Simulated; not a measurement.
C7H10O at 2 levels of theory: results, times and hardware

C7H10O (SMILES O=C=CCC1CCC1) has 18 atoms, and is taken here as neutral and with spin multiplicity 1. A run at the r²SCAN-D4/def2-SVP level (162 basis functions) finished in 2.2 s, on 4 threads of an Arm Neoverse V1.

Neighbour distances: C–O 1.17 Å, C–C 1.29 to 1.54 Å, C–H 1.08 to 1.09 Å. Single points, computed with an electronic-structure code. Each run used 4 threads of an Arm Neoverse V1.

Method     Basis                     Energy (hartree)  Wall time  Notes
r²SCAN-D4  def2-SVP (162 functions)  −347.46586        2.2 s      no search from other starts
HF         STO-3G (50 functions)     −341.43435        0.24 s

No ratio is drawn from the two times, since the runs differ in settings.

The r²SCAN-D4/def2-SVP run was launched with:
    dft run input.yaml --threads 4 --pin off --max-ram 7830MiB --events-out events.jsonl --progress --plain --runs-dir runs

Times are wall-clock times, each measured once on a shared host, where other jobs can slow it. The program was a development build of December 2026, and later builds may differ in speed. Unless noted, its times include a search for a lower state from other starts. The results hold for the settings shown, and need not be converged.
